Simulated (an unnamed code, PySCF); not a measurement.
# What r²SCAN and CCSD(T) cost for C4H9AlN2

C4H9AlN2 (SMILES C=CC1C[NH][AlH][NH]1) has 16 atoms, and is taken here as neutral and with spin multiplicity 1. A run at the CCSD(T)/def2-SVP level (147 basis functions) took 27 s in the unnamed code, on 4 threads of an Arm Neoverse V1.

Neighbour distances include: Al–N 1.78 to 1.79 Å, C–N 1.45 to 1.46 Å, C–C 1.33 to 1.55 Å, Al–H 1.58 Å. Single points, run with the unnamed code. Each run used 4 threads of an Arm Neoverse V1.
- MP2 (def2-TZVPP, 354 functions; 11 frozen orbitals): 9.6 s; energy −508.81544 hartree, correlation energy −1.15461 hartree
- CCSD(T) (def2-SVP, 147 functions; 11 frozen orbitals): 27 s; energy −508.31254 hartree, correlation energy −1.03763 hartree

No cost ratio is given, since the runs differ in settings.

Another geometry was used too. Neighbour distances include: Al–N 1.78 Å, C–N 1.46 to 1.47 Å, C–C 1.32 to 1.55 Å, Al–H 1.51 Å. NMR calculation with field gradients, run with PySCF 2.14.0 (with in-house routines). Settings: pcSseg-1 (171 functions); density fitting; PBE0. Result: mean C shielding 90.5 ppm, mean H shielding 27.95 ppm, HOMO–LUMO gap 6.03 eV.

Neighbour distances include: Al–N 1.78 Å, C–N 1.46 to 1.47 Å, C–C 1.32 to 1.55 Å, Al–H 1.51 Å. Single point, run with the unnamed code. Settings: def2-SVP (147 functions); no search from other starts. r²SCAN-D4 took 2.1 s on 4 threads of an Arm Neoverse V1. Result: energy −509.33299 hartree.

The CCSD(T)/def2-SVP run was launched with `dft run input.yaml --threads 4 --pin off --max-ram 7830MiB --events-out events.jsonl --progress --plain --runs-dir runs`.

Times are wall-clock times, each measured once on a shared host, where other jobs can slow it. The times of the unnamed code are those of a development build of December 2026. Unless noted, its times include a search for a lower state from other starts. Results belong to these settings; their convergence is not shown here.
